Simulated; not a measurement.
# NaW18S36 at 4 levels of theory: results, times and hardware

The system is a supercell of composition NaW18S36 with a charge of −1 per cell. A run at the HSE06 level (55 atoms, 1×1×1 shifted k mesh) finished in 5.6 min, on 8 threads of an Intel Xeon Platinum 8259CL (Cascade Lake), building on an earlier run. Every run below took under ten minutes.

Cell: 55 atoms, edges of 9.381, 9.381 and 12.165 Å, angles of 90°, 90° and 120°, 16.86 Å³ per atom. Single points with forces, run with an electronic-structure code. Settings: a 1×1×1 shifted k mesh; spin-polarised; total moment held. Each one ran with 8 threads of an Intel Xeon Platinum 8259CL (Cascade Lake).

| Method | Basis | Gap (eV) | Largest force (eV/Å) | Net moment (μB) | Wall time | Notes |
| --- | --- | --- | --- | --- | --- | --- |
| LDA | PAW (an earlier set), 420 eV | 0.03 | 0.469 | 2.00 | 32 s |  |
| PBE | PAW (an earlier set), 550 eV | 0.05 | 0.030 | 2.00 | 38 s |  |
| r²SCAN | PAW (an earlier set), 500 eV | 0.09 | 0.348 | 2.00 | 55 s |  |
| HSE06 | PAW (an earlier set), 420 eV | – | 0.539 | – | 5.6 min | started from an earlier run; also populations, field gradients and analysis of states |

No ratio to PBE is drawn for r²SCAN or HSE06, since the runs differ in settings. At one k point in this cell, the results of HSE06 may be off.

The HSE06 run was launched with `dft run input.yaml --threads 8 --pin off --max-ram 18841MiB --backend cpu --events-out ev --progress --plain --runs-dir out`.

Times are wall-clock times, each measured once on a shared host, where other jobs can slow it. The times of the program are those of a development build of December 2026. With spin, its times can include a search for a lower state. Gaps lie between the cell's highest filled and lowest empty level on the k mesh. The 1×1×1 mesh is coarse, and a denser one would cost more. The results hold for the settings shown, and need not be converged.
